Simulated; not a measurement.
# GeSi2H2F: results and run times by method

GeSi2H2F (SMILES F[Si]1=[Ge][SiH2]1) has 6 atoms, and is taken here as neutral and with spin multiplicity 2. A run at the CCSD(T)/def2-SVP level (92 basis functions) finished in 27 s, on 2 threads of an Intel Xeon Platinum 8375C (Ice Lake). Every run below took under a minute.

Neighbour distances: Ge–Si 2.24 to 2.49 Å, Si–Si 2.29 Å, Si–F 1.63 Å, Si–H 1.50 Å. Single points, computed with an electronic-structure code. Settings: unrestricted. Each one ran with 2 threads of an Intel Xeon Platinum 8375C (Ice Lake).

| Method | Basis | Energy (hartree) | Correlation energy (hartree) | Wall time | Notes |
| --- | --- | --- | --- | --- | --- |
| MP2 | def2-TZVPP (191 functions) | −2754.56816 | −0.69690 | 30 s | 20 frozen orbitals |
| CCSD(T) | def2-SVP (92 functions) | −2753.89001 | −0.62372 | 27 s | 20 frozen orbitals |

No ratio is drawn from the two times, since the runs differ in settings. ⟨S²⟩ of the unrestricted determinant reaches 0.92, against 0.75 for a pure spin state.

The CCSD(T)/def2-SVP run was launched with `dft run input.yaml --threads 2 --pin off --max-ram 4350MiB --events-out events.jsonl --progress --plain --runs-dir runs`.

Times are wall-clock times, each measured once on a host shared with other jobs, which makes it rough. The times of the program are those of a development build of December 2026. Unless noted, its times include a search for a lower state from other starts. Results belong to these settings; their convergence is not shown here.
